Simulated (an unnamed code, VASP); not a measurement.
# Al31SiAs32 at 2 levels of theory: results, times and hardware

The system is a supercell of composition Al31SiAs32 with a charge of −1 per cell. A run at the HSE06 level (64 atoms, 1×1×1 shifted k mesh) took 34 s in the unnamed code, on one NVIDIA GB300 GPU and 8 threads of an Arm Neoverse V2.

Cell: 64 atoms, edges of 11.348 Å, angles of 90°, 22.83 Å³ per atom. Single point with forces, populations and analysis of states, run with the unnamed code. Settings: plane waves to 420 eV with PAW; a 1×1×1 shifted k mesh; no spin polarisation; symmetry off. HSE06 took 34 s on one NVIDIA GB300 GPU and 8 threads of an Arm Neoverse V2. Result: largest force 0.151 eV/Å.

At one k point in this cell, the results of HSE06 may be off.

The cell is the same as above. Single point with forces, stress and fields on a grid, computed with VASP 6.6.1. Settings: plane waves to 400 eV with PAW (Al, As, Si); a 1×1×1 shifted k mesh; no spin polarisation; symmetry off; PBEsol with 1 MPI rank on an Intel Xeon Platinum 8259CL (Cascade Lake). Result: largest force 0.387 eV/Å.

The HSE06 run was launched with `dft run in.yaml --threads 8 --pin off --max-ram 118750MiB --runs-dir r --events-out ev --progress --plain --backend cuda --devices 0,`.

Each time is the wall time of a single run on a shared host, where other jobs can slow it. Other jobs may have used the GPU too. The unnamed code was a development build of December 2026, and later builds may differ in speed. The results hold for the settings shown, and need not be converged.
